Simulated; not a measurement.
# Timings for C4H6S2: r²SCAN, CCSD(T) and more

C4H6S2 (SMILES C=CC=C(S)S) has 12 atoms, and is taken here as neutral and with spin multiplicity 1. A run at the CCSD(T)/def2-SVP level (122 basis functions) took 21 s, on 2 threads of an Arm Neoverse V2. Every run below took under a minute.

Neighbour distances: C–S 1.78 Å, C–C 1.35 to 1.45 Å, S–H 1.36 Å, C–H 1.09 to 1.10 Å. Single points, run with an electronic-structure code. Each one ran with 2 threads of an Arm Neoverse V2.
- PBE0 (def2-SVPD, 182 functions; also forces): 8.7 s; energy −951.56327 hartree, HOMO–LUMO gap 4.91 eV, dipole 1.25 D
- MP2 (def2-TZVPP, 292 functions; 14 frozen orbitals): 14 s; energy −951.05862 hartree, correlation energy −1.00021 hartree
- CCSD(T) (def2-SVP, 122 functions; 14 frozen orbitals): 21 s; energy −950.50384 hartree, correlation energy −0.89472 hartree

No ratio to PBE0/def2-SVPD is drawn for MP2/def2-TZVPP or CCSD(T)/def2-SVP, since the runs differ in settings.

Another geometry was used too. Neighbour distances: C–S 1.77 Å, C–C 1.33 to 1.44 Å, S–H 1.33 Å, C–H 1.08 Å. Single point, computed with an electronic-structure code. Settings: def2-SVP (122 functions); no search from other starts. r²SCAN-D4 took 3.0 s on 2 threads of an Arm Neoverse V2. Result: energy −951.86296 hartree, HOMO–LUMO gap 3.59 eV.

The CCSD(T)/def2-SVP run was launched with `dft run input.yaml --threads 2 --pin off --max-ram 5220MiB --events-out events.jsonl --progress --plain --runs-dir runs`.

Each time is the wall time of a single run on a shared host, where other jobs can slow it. The program was a development build of December 2026, and later builds may differ in speed. Unless noted, its times include a search for a lower state from other starts. Results belong to these settings; their convergence is not shown here.
